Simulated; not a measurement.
# What LDA and CCSD(T) cost for CH6BClSn

CH6BClSn has 10 atoms, and is taken here as neutral and with spin multiplicity 1. A run at the CCSD(T)/def2-TZVPP level (238 basis functions) finished in 2.6 min, on 4 threads of an Arm Neoverse V1.

Neighbour distances include: Sn–Cl 2.99 Å, Sn–C 2.21 Å, B–Sn 2.26 Å, C–Cl 1.82 Å. Single points, computed with an electronic-structure code. Settings: core potential. Each one ran with 4 threads of an Arm Neoverse V1.

| Method | Basis | Energy (hartree) | Correlation energy (hartree) | HOMO–LUMO gap (eV) | Dipole (D) | Wall time | Notes |
| --- | --- | --- | --- | --- | --- | --- | --- |
| LDA | def2-TZVPP (238 functions) | −738.52454 | – | 4.18 | – | 1.3 s |  |
| BLYP-D4 | def2-TZVPP (238 functions) | −740.95198 | – | 4.25 | – | 2.2 s |  |
| B97M-V | def2-TZVPP (238 functions) | −740.93477 | – | 4.72 | – | 9.5 s |  |
| r²SCAN-D4 | def2-TZVPP (238 functions) | −741.04739 | – | 4.73 | 2.09 | 5.5 s | also forces |
| HSE06-D4 | def2-TZVPP (238 functions) | −740.79921 | – | 5.44 | – | 3.2 s |  |
| LC-ωPBE | def2-TZVPP (238 functions) | −740.90636 | – | 10.83 | – | 2.6 s |  |
| PBE0-D4 | def2-TZVPP (238 functions) | −740.81399 | – | 6.20 | – | 3.0 s |  |
| PBE-QIDH | def2-TZVPP (238 functions) | −740.51784 | – | – | – | 6.0 s | 11 frozen orbitals |
| MP2 | def2-QZVPP (446 functions) | −739.94406 | −1.06993 | – | – | 19 s | 11 frozen orbitals |
| RPA@PBE | def2-TZVPP (238 functions) | −740.12758 | −1.32549 | – | – | 5.5 s | 11 frozen orbitals |
| CCSD(T) | def2-TZVPP (238 functions) | −739.75067 | −0.89412 | – | – | 2.6 min | 11 frozen orbitals |

At the same numerical settings on the same kind of machine, PBE-QIDH/def2-TZVPP took about 4.6 times as long as LDA/def2-TZVPP, RPA@PBE/def2-TZVPP about 4.2 times and CCSD(T)/def2-TZVPP about 120 times. No ratio to LDA/def2-TZVPP is drawn for r²SCAN-D4/def2-TZVPP or MP2/def2-QZVPP, since the runs differ in settings.

Each time is the wall time of a single run on a host shared with other jobs, which makes it rough. The program was a development build of December 2026, and later builds may differ in speed. Unless noted, its times include a search for a lower state from other starts. Results belong to these settings; their convergence is not shown here.
